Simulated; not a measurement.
# Hf3B4: results and run times by method

The system is a crystal of composition Hf3B4. A run at the r²SCAN level (14 atoms, 12×12×2 k mesh) took 69 s, on 1 thread of an Arm Neoverse V2. Every run below took under five minutes.

Cell: 14 atoms, space group P6_3/mmc, edges of 3.154, 3.154 and 19.258 Å, angles of 90°, 90° and 120°, 11.85 Å³ per atom. Single points with forces and stress, computed with an electronic-structure code. Settings: no spin polarisation. Each one ran with 1 thread of an Arm Neoverse V2.
- PBE (plane waves to 420 eV with PAW; 6×6×1 mesh): 6.9 s; no gap, pressure 0.3 GPa, largest force 0.097 eV/Å
- r²SCAN (plane waves to 500 eV with PAW; 12×12×2 mesh): 69 s; no gap, pressure −1.7 GPa, largest force 0.025 eV/Å

No cost ratio is given, since the runs differ in settings.

The r²SCAN run was launched with `dft run input.yaml --threads 1 --pin off --max-ram 2560MiB --backend cpu --events-out ev --progress --plain --runs-dir out`.

Each time is the wall time of a single run on a shared host, where other jobs can slow it. The times of the program are those of a development build of December 2026. Results belong to these settings; their convergence is not shown here.
